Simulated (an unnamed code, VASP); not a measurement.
# HfSnI6 at 2 levels of theory: results, times and hardware

The system is a crystal of composition HfSnI6. A relaxation of cell and atoms at the r²SCAN+rVV10 level (8 atoms, 4×4×2 k mesh) needed 99 min in VASP, with 1 MPI rank on an Intel Xeon.

Starting cell: 8 atoms, space group P4/mmm, edges of 5.060, 5.060 and 9.915 Å, angles of 90°, 31.74 Å³ per atom. Relaxation of cell and atoms, computed with VASP 6.6.1. Settings: plane waves to 550 eV with PAW (Hf_pv, I, Sn_d); a 4×4×2 k mesh; no spin polarisation. r²SCAN+rVV10 took 99 min with 1 MPI rank on an Intel Xeon. Result: relaxed volume 33.68 Å³/atom, no gap.

The time of r²SCAN+rVV10 includes a first relaxation with PBE, which took 18 min.

Starting cell: 8 atoms, space group P4/mmm, edges of 5.610, 5.610 and 11.200 Å, angles of 90°, 44.07 Å³ per atom. Relaxation of cell and atoms, run with the unnamed code. Settings: plane waves to 420 eV with PAW; a 4×4×2 k mesh; no spin polarisation; PBEsol. Result: relaxed volume 31.74 Å³/atom, no gap.

Each step of the r²SCAN+rVV10 run was launched with `mpirun -np 1 vasp_std > vasp.out`.

Each time is the wall time of a single run on a host shared with other jobs, which makes it rough. Results belong to these settings; their convergence is not shown here.
